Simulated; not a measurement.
# CH4B2O: results and run times by method

CH4B2O has 8 atoms, and is taken here as neutral and with spin multiplicity 1. A run at the CCSD(T)/def2-TZVPP level (180 basis functions) needed 26 s, on 2 threads of an Intel Xeon Platinum 8375C (Ice Lake).

Neighbour distances: C–O 1.20 Å, B–O 1.58 Å, B–C 1.38 Å, B–H 1.17 to 1.21 Å. Single points, run with an electronic-structure code. Settings: def2-TZVPP (180 functions). Each run used 2 threads of an Intel Xeon Platinum 8375C (Ice Lake).

| Method | Energy (hartree) | Correlation energy (hartree) | HOMO–LUMO gap (eV) | Wall time | Notes |
| --- | --- | --- | --- | --- | --- |
| PBE-D4 | −165.12649 | – | – | 2.2 s |  |
| r²SCAN-D4 | −165.23956 | – | – | 3.2 s |  |
| B3LYP-D4 | −165.36127 | – | – | 2.5 s |  |
| PBE0-D4 | −165.12950 | – | 2.26 | 2.3 s |  |
| ωB97M-V | −165.26138 | – | – | 13 s |  |
| CCSD(T) | −164.97354 | −0.65294 | – | 26 s | 4 frozen orbitals |

On like hardware and at like settings, r²SCAN-D4 took about 1.5 times as long as PBE-D4, ωB97M-V about 5.8 times and CCSD(T) about 12 times.

The CCSD(T) run was launched with `dft run in.yaml --threads 2 --pin off --events-out ev --progress --plain --max-ram 4352MiB`.

Times are wall-clock times, each measured once on a shared host, where other jobs can slow it. The times of the program are those of a development build of December 2026. Unless noted, its times include a search for a lower state from other starts. The results hold for the settings shown, and need not be converged.
